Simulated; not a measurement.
# How long does PBE0 take for In2Se3?

In2Se3 has 5 atoms, and is taken here with a charge of −1 and with spin multiplicity 2. A run at the PBE0-D4/def2-TZVPD level (283 basis functions) took 69 s, on 4 threads of an Arm Neoverse V1. Every run below took under five minutes.

Neighbour distances: In–Se 2.95 to 3.06 Å, Se–Se 2.41 Å. Single points, run with an electronic-structure code. Settings: def2-TZVPD (283 functions); unrestricted; no search from other starts; core potential. Each run used 4 threads of an Arm Neoverse V1.
- PBE-D4 (started from an earlier run): 20 s; energy −7584.10559 hartree
- r²SCAN-D4 (started from an earlier run): 1.7 min; energy −7585.26072 hartree
- PBE0-D4: 69 s; energy −7584.30913 hartree

No ratio to PBE-D4 is drawn for r²SCAN-D4 or PBE0-D4, because of different settings or a start from an earlier run. The highest filled level lies above zero in at least one run, where the extra charge is then held only by the finite basis.

The PBE0-D4 run was launched with `dft run in.yaml --threads 4 --pin off --events-out ev --progress --plain --max-ram 4787MiB`.

Times are wall-clock times, each measured once on a host shared with other jobs, which makes it rough. The program was a development build of December 2026, and later builds may differ in speed. The results hold for the settings shown, and need not be converged.
